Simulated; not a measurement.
# SnSi2H4: results and run times by method

SnSi2H4 (SMILES [SiH2]=[Si]=[SnH2]) has 7 atoms, and is taken here as neutral and with spin multiplicity 1. A run at the r²SCAN-D4/def2-SVP level (82 basis functions) finished in 4.5 s, on 1 thread of an Arm Neoverse N1. Every run below took under ten seconds.

Neighbour distances: Sn–Si 2.60 Å, Si–Si 2.22 Å, Sn–H 1.88 to 1.92 Å, Si–H 1.48 Å. Single points, run with an electronic-structure code. Hardware for each run: 1 thread of an Arm Neoverse N1.

| Method | Basis | Energy (hartree) | HOMO–LUMO gap (eV) | Wall time | Notes |
| --- | --- | --- | --- | --- | --- |
| r²SCAN-D4 | def2-SVP (82 functions) | −795.40046 | 1.17 | 4.5 s | no search from other starts; core potential |
| HF | STO-3G (49 functions) | −6536.59216 | – | 1.6 s |  |

No ratio is drawn from the two times, since the runs differ in settings.

The r²SCAN-D4/def2-SVP run was launched with `dft run input.yaml --threads 1 --pin off --max-ram 2610MiB --events-out events.jsonl --progress --plain --runs-dir runs`.

Times are wall-clock times, each measured once on a host shared with other jobs, which makes it rough. The program was a development build of December 2026, and later builds may differ in speed. Unless noted, its times include a search for a lower state from other starts. Results belong to these settings; their convergence is not shown here.
